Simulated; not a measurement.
# What r²SCAN and CCSD(T) cost for GaSi2H4O

GaSi2H4O (SMILES [SiH2][SiH2][O][Ga]) has 8 atoms, and is taken here as neutral and with spin multiplicity 2. A run at the CCSD(T)/def2-SVP level (102 basis functions) finished in 21 s, on 2 threads of an Arm Neoverse V2. Every run below took under a minute.

Neighbour distances: Ga–O 1.84 Å, Si–Si 2.34 Å, Si–O 1.65 Å, Si–H 1.50 Å. Single points, computed with an electronic-structure code. Settings: unrestricted. Each run used 2 threads of an Arm Neoverse V2.

| Method | Basis | Energy (hartree) | Correlation energy (hartree) | Dipole (D) | Wall time | Notes |
| --- | --- | --- | --- | --- | --- | --- |
| PBE0 | def2-TZVPD (216 functions) | −2580.97067 | – | 1.93 | 12 s | also forces |
| MP2 | def2-TZVPP (219 functions) | −2579.07138 | −0.65914 | – | 23 s | 20 frozen orbitals |
| CCSD(T) | def2-SVP (102 functions) | −2578.46455 | −0.60563 | – | 21 s | 20 frozen orbitals |

No ratio to PBE0/def2-TZVPD is drawn for MP2/def2-TZVPP or CCSD(T)/def2-SVP, since the runs differ in settings.

Another geometry was used too. Neighbour distances: Ga–O 1.79 Å, Si–Si 2.27 Å, Si–O 1.63 Å, Si–H 1.47 to 1.48 Å. Single point, computed with an electronic-structure code. Settings: def2-SVP (102 functions); unrestricted; no search from other starts. r²SCAN-D4 took 2.7 s on 2 threads of an Arm Neoverse V2. Result: energy −2580.90366 hartree.

The CCSD(T)/def2-SVP run was launched with `dft run input.yaml --threads 2 --pin off --max-ram 4350MiB --events-out events.jsonl --progress --plain --runs-dir runs`.

Times are wall-clock times, each measured once on a shared host, where other jobs can slow it. The program was a development build of December 2026, and later builds may differ in speed. Unless noted, its times include a search for a lower state from other starts. The results hold for the settings shown, and need not be converged.
